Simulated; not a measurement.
# What PBE and r²SCAN cost for Cs2Cl

The system is a crystal of composition Cs2Cl. A relaxation of cell and atoms at the r²SCAN level (6 atoms, 4×4×4 k mesh) needed 3.1 min, on 1 thread of an Intel Xeon Platinum 8581C (Emerald Rapids). Every run below took under five minutes.

Starting cell: 6 atoms, space group Pnnm, edges of 6.121, 7.471 and 4.664 Å, angles of 90°, 35.55 Å³ per atom. Relaxations of cell and atoms, computed with an electronic-structure code. Settings: a 4×4×4 k mesh; no spin polarisation.

| Method | Basis | Relaxed volume (Å³/atom) | Gap (eV) | Wall time | Hardware |
| --- | --- | --- | --- | --- | --- |
| PBE | PAW, 420 eV | 63.56 | none | 3.7 min | 1 thread, Arm Neoverse V1 |
| r²SCAN | PAW, 500 eV | 60.53 | none | 3.1 min | 1 thread, Intel Xeon Platinum 8581C (Emerald Rapids) |

No cost ratio is given, since the runs differ in hardware and settings.

The r²SCAN run was launched with `dft run input.yaml --threads 1 --pin off --max-ram 2560MiB --backend cpu --events-out ev --progress --plain --runs-dir out`.

Times are wall-clock times, each measured once on a host shared with other jobs, which makes it rough. The program was a development build of December 2026, and later builds may differ in speed. The results hold for the settings shown, and need not be converged.
